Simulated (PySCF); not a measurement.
C5H8GeN2O: results and run times by method

C5H8GeN2O (SMILES Cc1nccnc1[O][GeH3]) has 17 atoms, and is taken here as neutral and with spin multiplicity 1. An NMR calculation at the PBE0/pcSseg-1 level (217 basis functions) took 41 s in PySCF, on 1 thread of an Arm Neoverse V1. Every run below took under five minutes.

Neighbour distances include: Ge–O 1.83 Å, C–O 1.33 Å, C–N 1.32 to 1.34 Å, C–C 1.39 to 1.49 Å. TDDFT calculation with polarisability, computed with PySCF 2.14.0 (with in-house routines). Settings: def2-SVPD (265 functions); density fitting; continuum solvent, acetonitrile. CAM-B3LYP (6 singlets) took 79 s on 1 thread of an Arm Neoverse V1. Result: lowest singlet excitation 4.64 eV, HOMO–LUMO gap 7.94 eV.

The geometry is the same as above. NMR calculation with field gradients, run with PySCF 2.14.0 (with in-house routines). Settings: pcSseg-1 (217 functions); density fitting; continuum solvent, acetonitrile. PBE0 took 41 s on 1 thread of an Arm Neoverse V1. Result: mean C shielding 59.9 ppm, mean H shielding 26.21 ppm, HOMO–LUMO gap 5.72 eV.

Times are wall-clock times, each measured once on a host shared with other jobs, which makes it rough. The results hold for the settings shown, and need not be converged.
